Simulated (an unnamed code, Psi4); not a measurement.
# Timings for CdHSF: CCSD(T) and more

CdHSF (SMILES [F][Cd][SH]) has 4 atoms, and is taken here as neutral and with spin multiplicity 1. A run at the CCSD(T)/def2-TZVPP level (143 basis functions) needed 9.0 s in the unnamed code, on 4 threads of an Arm Neoverse V2.

Neighbour distances: Cd–S 2.31 Å, Cd–F 1.94 Å, S–H 1.34 Å. Single points, computed with the unnamed code. Settings: core potential. Hardware for each run: 4 threads of an Arm Neoverse V2.

| Method | Basis | Energy (hartree) | Correlation energy (hartree) | HOMO–LUMO gap (eV) | Dipole (D) | Wall time | Notes |
| --- | --- | --- | --- | --- | --- | --- | --- |
| LDA | def2-TZVPP (143 functions) | −664.20807 | – | 3.65 | – | 0.55 s |  |
| BLYP-D4 | def2-TZVPP (143 functions) | −666.46897 | – | 3.61 | – | 0.90 s |  |
| B97M-V | def2-TZVPP (143 functions) | −666.36564 | – | 4.16 | – | 3.3 s |  |
| r²SCAN-D4 | def2-TZVPP (143 functions) | −666.50069 | – | 4.25 | 1.79 | 2.2 s | also forces |
| HSE06-D4 | def2-TZVPP (143 functions) | −666.25730 | – | 5.07 | – | 1.1 s |  |
| PBE0-D4 | def2-TZVPP (143 functions) | −666.26973 | – | 5.84 | – | 1.0 s |  |
| r²SCANh-D4 | def2-TZVPP (143 functions) | −666.47685 | – | 5.02 | – | 2.1 s |  |
| PBE-QIDH | def2-TZVPP (143 functions) | −666.12404 | – | – | – | 2.0 s | 6 frozen orbitals |
| MP2 | def2-QZVPP (245 functions) | −665.81024 | −1.26681 | – | – | 3.4 s | 6 frozen orbitals |
| RPA@PBE | def2-TZVPP (143 functions) | −666.08653 | −1.61861 | – | – | 1.8 s | 6 frozen orbitals |
| CCSD(T) | def2-TZVPP (143 functions) | −665.68306 | −1.16051 | – | – | 9.0 s | 6 frozen orbitals |

On like hardware and at like settings, PBE-QIDH/def2-TZVPP took about 0.62 times as long as B97M-V/def2-TZVPP, RPA@PBE/def2-TZVPP about 0.56 times and CCSD(T)/def2-TZVPP about 2.8 times. A ratio under one can come from fewer iterations or a quieter host. No ratio to B97M-V/def2-TZVPP is drawn for MP2/def2-QZVPP, since the runs differ in settings.

Neighbour distances: Cd–S 2.31 Å, Cd–F 1.94 Å, S–H 1.34 Å. Single points, computed with Psi4 1.11. Settings: density fitting; core potential. Each one ran with 2 threads of an Intel Xeon at 2.5 GHz (Skylake/Cascade Lake).

| Method | Basis | Energy (hartree) | Correlation energy (hartree) | HOMO–LUMO gap (eV) | Dipole (D) | Notes |
| --- | --- | --- | --- | --- | --- | --- |
| PBE-D4 | def2-TZVPP (143 functions) | −666.25191 | – | 3.75 | 1.79 |  |
| r²SCAN-D4 | def2-TZVPP (143 functions) | −666.50064 | – | 4.25 | 1.78 |  |
| ωB97M-V | def2-TZVPP (143 functions) | −666.39902 | – | 9.80 | 1.72 |  |
| MP2 | def2-QZVPP (245 functions) | −665.80996 | −1.26659 | – | – | 6 frozen orbitals; density fitting for correlation |

No ratio to PBE-D4/def2-TZVPP is drawn for r²SCAN-D4/def2-TZVPP, ωB97M-V/def2-TZVPP or MP2/def2-QZVPP, since the runs differ in settings.

The CCSD(T)/def2-TZVPP run was launched with `dft run in.yaml --threads 4 --pin off --events-out ev --progress --plain --max-ram 10444MiB`.

Times are wall-clock times, each measured once on a shared host, where other jobs can slow it. The unnamed code was a development build of December 2026, and later builds may differ in speed. Unless noted, its times include a search for a lower state from other starts. Results belong to these settings; their convergence is not shown here.
